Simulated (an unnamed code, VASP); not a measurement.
# The cost of calculations on DyPd3B

The system is a crystal of composition DyPd3B. A run at the r²SCAN level (5 atoms, 5×5×5 k mesh) needed 4.6 min in VASP, with 1 MPI rank on an AMD EPYC (Zen 5).

Cell: 5 atoms, space group Pm-3m, edges of 4.132 Å, angles of 90°, 14.11 Å³ per atom. Single point with fields on a grid, computed with VASP 6.6.1. Settings: plane waves to 800 eV with PAW (B, Dy, Pd); a 5×5×5 k mesh; no spin polarisation. r²SCAN took 4.6 min with 1 MPI rank on an AMD EPYC (Zen 5). Result: no gap, pressure 23.2 GPa.

The time of r²SCAN includes a first step with PBE, which took 75 s.

Another cell: 5 atoms, space group Pm-3m, edges of 4.119 Å, angles of 90°, 13.97 Å³ per atom. Single point with forces, stress, DOS, Bader charges, populations and fields on a grid, run with the unnamed code. Settings: plane waves to 420 eV with PAW; a 6×6×6 k mesh; no spin polarisation; symmetry off; started from an earlier run; PBE on 1 thread of an AMD EPYC 9R45 (Zen 5). Result: no gap, pressure 26.7 GPa.

Each step of the r²SCAN run was launched with `mpirun -np 1 vasp_std > vasp.out`.

Times are wall-clock times, each measured once on a shared host, where other jobs can slow it. The unnamed code was a development build of December 2026. The results hold for the settings shown, and need not be converged.
